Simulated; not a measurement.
# C6H5F3O: results and run times by method

C6H5F3O (SMILES C=CC(C=O)=CC(F)(F)F) has 15 atoms, and is taken here as neutral and with spin multiplicity 1. A run at the r²SCAN-D4/def2-SVP level (165 basis functions) finished in 3.3 s, on 2 threads of an Intel Xeon Platinum 8488C (Sapphire Rapids).

Neighbour distances: C–F 1.34 to 1.35 Å, C–O 1.20 Å, C–C 1.33 to 1.49 Å, C–H 1.08 to 1.10 Å. Single points, computed with an electronic-structure code. Hardware for each run: 2 threads of an Intel Xeon Platinum 8488C (Sapphire Rapids).

| Method | Basis | Energy (hartree) | HOMO–LUMO gap (eV) | Wall time | Notes |
| --- | --- | --- | --- | --- | --- |
| r²SCAN-D4 | def2-SVP (165 functions) | −605.60095 | 3.11 | 3.3 s | no search from other starts |
| HF | STO-3G (55 functions) | −595.19943 | – | 0.55 s |  |

No cost ratio is given, since the runs differ in settings.

The r²SCAN-D4/def2-SVP run was launched with `dft run input.yaml --threads 2 --pin off --max-ram 5220MiB --events-out events.jsonl --progress --plain --runs-dir runs`.

Each time is the wall time of a single run on a host shared with other jobs, which makes it rough. The program was a development build of December 2026, and later builds may differ in speed. Unless noted, its times include a search for a lower state from other starts. The results hold for the settings shown, and need not be converged.
